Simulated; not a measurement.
# C3H10OSn at 11 levels of theory: results, times and hardware

C3H10OSn (SMILES CC(C)[O][SnH3]) has 15 atoms, and is taken here as neutral and with spin multiplicity 1. A run at the CCSD(T)/def2-SVP level (132 basis functions) finished in 21 s, on 4 threads of an Arm Neoverse V2. Every run below took under a minute.

Neighbour distances include: Sn–O 1.97 Å, C–O 1.41 Å, C–C 1.52 Å, Sn–H 1.70 to 1.71 Å. Single points, computed with an electronic-structure code. Settings: core potential. Each one ran with 4 threads of an Arm Neoverse V2.

| Method | Basis | Energy (hartree) | Correlation energy (hartree) | HOMO–LUMO gap (eV) | Dipole (D) | Wall time | Notes |
| --- | --- | --- | --- | --- | --- | --- | --- |
| BLYP-D4 | def2-TZVPP (314 functions) | −409.79991 | – | 4.82 | – | 2.9 s |  |
| revPBE-D4 | def2-TZVPP (314 functions) | −409.93745 | – | 4.88 | – | 2.9 s |  |
| B97M-V | def2-TZVPP (314 functions) | −409.91477 | – | 5.46 | – | 14 s |  |
| r²SCAN-D4 | def2-TZVPP (314 functions) | −409.89404 | – | 5.52 | 1.18 | 7.0 s | also forces |
| HSE06-D4 | def2-TZVPP (314 functions) | −409.69266 | – | 6.38 | – | 4.7 s |  |
| PBE0-D4 | def2-TZVPP (314 functions) | −409.70662 | – | 7.14 | – | 4.3 s |  |
| r²SCANh-D4 | def2-TZVPP (314 functions) | −409.87401 | – | 6.36 | – | 7.5 s |  |
| B2PLYP | def2-TZVPP (314 functions) | −409.54580 | – | – | – | 9.0 s | 8 frozen orbitals |
| MP2 | def2-TZVPP (314 functions) | −408.80867 | −1.10599 | – | – | 6.0 s | 8 frozen orbitals |
| RPA@PBE | def2-TZVPP (314 functions) | −409.40767 | −1.77329 | – | – | 10 s | 8 frozen orbitals |
| CCSD(T) | def2-SVP (132 functions) | −408.29695 | −0.82928 | – | – | 21 s | 8 frozen orbitals |

On like hardware and at like settings, B2PLYP/def2-TZVPP took about 3.1 times as long as BLYP-D4/def2-TZVPP, MP2/def2-TZVPP about 2.1 times and RPA@PBE/def2-TZVPP about 3.4 times. No ratio to BLYP-D4/def2-TZVPP is drawn for r²SCAN-D4/def2-TZVPP or CCSD(T)/def2-SVP, since the runs differ in settings.

The CCSD(T)/def2-SVP run was launched with `dft run in.yaml --threads 4 --pin off --events-out ev --progress --plain --max-ram 11315MiB`.

Each time is the wall time of a single run on a host shared with other jobs, which makes it rough. The times of the program are those of a development build of December 2026. Unless noted, its times include a search for a lower state from other starts. Results belong to these settings; their convergence is not shown here.
